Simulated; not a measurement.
# How long does CCSD(T) take for C5H5N3?

C5H5N3 (SMILES N#Cc1cc(N)c[nH]1) has 13 atoms, and is taken here as neutral and with spin multiplicity 1. A run at the CCSD(T)/def2-SVP level (137 basis functions) took 66 s, on 2 threads of an Arm Neoverse V1. Every run below took under five minutes.

Neighbour distances: C–N 1.17 to 1.39 Å, C–C 1.40 to 1.42 Å, N–H 1.01 Å, C–H 1.09 Å. Single points, computed with an electronic-structure code. Each run used 2 threads of an Arm Neoverse V1.

| Method | Basis | Energy (hartree) | Correlation energy (hartree) | Wall time | Notes |
| --- | --- | --- | --- | --- | --- |
| MP2 | def2-TZVPP (318 functions) | −357.08513 | −1.38457 | 31 s | 8 frozen orbitals |
| CCSD(T) | def2-SVP (137 functions) | −356.51384 | −1.21450 | 66 s | 8 frozen orbitals |

No cost ratio is given, since the runs differ in settings.

Another geometry was used too. Neighbour distances: C–N 1.15 to 1.39 Å, C–C 1.38 to 1.41 Å, N–H 1.01 Å, C–H 1.07 Å. Single point, computed with an electronic-structure code. Settings: def2-SVP (137 functions); no search from other starts. r²SCAN-D4 took 3.9 s on 2 threads of an Arm Neoverse V1. Result: energy −357.30614 hartree, HOMO–LUMO gap 3.70 eV.

The CCSD(T)/def2-SVP run was launched with `dft run input.yaml --threads 2 --pin off --max-ram 5220MiB --events-out events.jsonl --progress --plain --runs-dir runs`.

Each time is the wall time of a single run on a shared host, where other jobs can slow it. The times of the program are those of a development build of December 2026. Unless noted, its times include a search for a lower state from other starts. The results hold for the settings shown, and need not be converged.
